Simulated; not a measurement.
# What PBE and CCSD(T) cost for C2H6AlB

C2H6AlB has 10 atoms, and is taken here as neutral and with spin multiplicity 1. A run at the CCSD(T)/def2-TZVPP level (219 basis functions) took 69 s, on 2 threads of an Arm Neoverse V2. Every run below took under five minutes.

Neighbour distances include: Al–C 1.97 Å, Al–B 2.20 Å, B–C 1.55 Å, Al–H 1.58 Å. Single points, run with an electronic-structure code. Settings: def2-TZVPP (219 functions). Each run used 2 threads of an Arm Neoverse V2.
- PBE-D4: 2.4 s; energy −346.83295 hartree
- r²SCAN-D4: 5.5 s; energy −347.02984 hartree
- B3LYP-D4: 3.1 s; energy −347.16575 hartree
- PBE0-D4: 3.4 s; energy −346.87748 hartree, HOMO–LUMO gap 5.56 eV
- ωB97M-V: 11 s; energy −347.04505 hartree
- CCSD(T) (8 frozen orbitals): 69 s; energy −346.43396 hartree, correlation energy −0.58859 hartree

With matching settings and hardware, r²SCAN-D4 took about 2.3 times as long as PBE-D4, ωB97M-V about 4.4 times and CCSD(T) about 29 times.

The CCSD(T) run was launched with `dft run in.yaml --threads 2 --pin off --events-out ev --progress --plain --max-ram 4352MiB`.

Times are wall-clock times, each measured once on a host shared with other jobs, which makes it rough. The times of the program are those of a development build of December 2026. Unless noted, its times include a search for a lower state from other starts. Results belong to these settings; their convergence is not shown here.
